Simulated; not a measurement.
# The cost of calculations on Ga3AlN4

The system is a periodic cell of composition Ga3AlN4. A run at the r²SCAN level (96 atoms, 1×1×1 shifted k mesh) took 15 s, on one NVIDIA H100 GPU and 4 threads of an AMD EPYC 7R13 (Zen 3). Every run below took under a minute.

Cell: 96 atoms, space group P1, edges of 9.490, 10.961 and 10.284 Å, angles of 90°, 11.14 Å³ per atom. Single point with forces, populations and analysis of states, computed with an electronic-structure code. Settings: plane waves to 500 eV with PAW; a 1×1×1 shifted k mesh; no spin polarisation; symmetry off. r²SCAN took 15 s on one NVIDIA H100 GPU and 4 threads of an AMD EPYC 7R13 (Zen 3). Result: gap 3.93 eV, largest force 0.082 eV/Å.

Starting cell: 96 atoms, space group P1, edges of 9.497, 10.966 and 10.270 Å, angles of 90°, 11.14 Å³ per atom. Relaxation of the atoms and part of the cell, run with an electronic-structure code. Further output: populations. Settings: plane waves to 420 eV with PAW; a 1×1×1 shifted k mesh; no spin polarisation; symmetry off. PBEsol took 30 s on one NVIDIA H100 GPU and 4 threads of an AMD EPYC 7R13 (Zen 3). Result: relaxed volume 11.14 Å³/atom, gap 3.41 eV.

The r²SCAN run was launched with `dft run in.yaml --threads 4 --pin off --max-ram 61750MiB --runs-dir r --events-out ev --progress --plain --backend cuda --devices 0, --max-vram 37GiB`.

Each time is the wall time of a single run on a host shared with other jobs, which makes it rough. Other jobs may have used the GPU too. The times of the program are those of a development build of December 2026. Gaps are read on the k mesh, which can miss the band edges. The results hold for the settings shown, and need not be converged.
